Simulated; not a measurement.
# The cost of calculations on BeAsH2

BeAsH2 has 4 atoms, and is taken here as neutral and with spin multiplicity 2. A run at the CCSDT(Q)/cc-pVDZ level (51 basis functions) took 13 s, on 1 thread of an Arm Neoverse V1. Every run below took under a minute.

Neighbour distances: Be–As 2.15 Å, As–H 1.53 Å, Be–H 1.34 Å. Single points, computed with an electronic-structure code. Settings: cc-pVDZ (51 functions). Hardware for each run: 1 thread of an Arm Neoverse V1.

| Method | Energy (hartree) | Correlation energy (hartree) | Dipole (D) | Wall time | Notes |
| --- | --- | --- | --- | --- | --- |
| PBE | −2251.37466 | – | – | 1.3 s | unrestricted |
| revPBE | −2251.57219 | – | – | 1.3 s | unrestricted |
| B97M-V | −2251.35782 | – | – | 5.5 s | unrestricted |
| r²SCAN | −2251.72950 | – | 0.29 | 3.4 s | unrestricted; also forces |
| HF | −2249.95620 | – | – | 0.63 s | unrestricted |
| B3LYP | −2251.80645 | – | – | 2.1 s | unrestricted |
| PBE0 | −2251.45189 | – | 0.27 | 2.5 s | unrestricted; also forces |
| ωB97M-V | −2251.61290 | – | 0.28 | 10 s | unrestricted; also forces |
| B2PLYP | −2251.30882 | – | – | 2.2 s | 15 frozen orbitals; unrestricted |
| MP2 | −2250.10554 | −0.15266 | – | 1.4 s | 9 frozen orbitals; restricted open-shell |
| RPA@PBE | −2250.20615 | −0.26913 | – | 2.4 s | 15 frozen orbitals; unrestricted |
| CCSD(T) | −2250.11970 | −0.16349 | – | 3.4 s | 15 frozen orbitals; unrestricted; also forces |
| CCSDT | −2250.12041 | −0.16753 | – | 12 s | 15 frozen orbitals; restricted open-shell |
| CCSDT(Q) | −2250.12070 | −0.16450 | – | 13 s | 15 frozen orbitals; unrestricted |

No ratio to PBE is drawn for the higher levels, because of different settings or searches for a lower state. CCSDT(Q) lies 1.00 millihartree below CCSD(T).

The CCSDT(Q) run was launched with `dft run in.yaml --threads 1 --pin off --events-out ev --progress --plain --max-ram 2393MiB`.

Times are wall-clock times, each measured once on a shared host, where other jobs can slow it. The times of the program are those of a development build of December 2026. Unless noted, its times include a search for a lower state from other starts. Results belong to these settings; their convergence is not shown here.
